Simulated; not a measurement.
# The cost of calculations on Ba8Ti8O24F

The system is a supercell of composition Ba8Ti8O24F. A run at the r²SCAN level (41 atoms, 1×1×1 shifted k mesh) took 23 s, on 8 threads of an Intel Xeon Platinum 8488C (Sapphire Rapids).

Cell: 41 atoms, edges of 7.969, 7.969 and 8.411 Å, angles of 90°, 13.03 Å³ per atom. Single points with forces, run with an electronic-structure code. Settings: spin-polarised; total moment held. Each run used 8 threads of an Intel Xeon Platinum 8488C (Sapphire Rapids).
- LDA (plane waves to 420 eV with PAW (an earlier set); 1×1×1 shifted mesh): 9.9 s; gap 0.64 eV, net moment 1.00 μB
- PBE (plane waves to 420 eV with PAW (an earlier set); 2×2×2 shifted mesh): 34 s; gap 0.70 eV, largest force 0.106 eV/Å, net moment 1.00 μB
- r²SCAN (plane waves to 500 eV with PAW (an earlier set); 1×1×1 shifted mesh): 23 s; gap 1.19 eV, largest force 0.471 eV/Å, net moment 1.00 μB

No ratio to PBE is drawn for r²SCAN, since the runs differ in settings.

The r²SCAN run was launched with `dft run input.yaml --threads 8 --pin off --max-ram 19783MiB --backend cpu --events-out ev --progress --plain --runs-dir out`.

Times are wall-clock times, each measured once on a host shared with other jobs, which makes it rough. The program was a development build of December 2026, and later builds may differ in speed. With spin, its times can include a search for a lower state. Gaps lie between the cell's highest filled and lowest empty level on the k mesh. The 1×1×1 mesh is coarse, and a denser one would cost more. Some runs may not have reached the lowest state. Results belong to these settings; their convergence is not shown here.
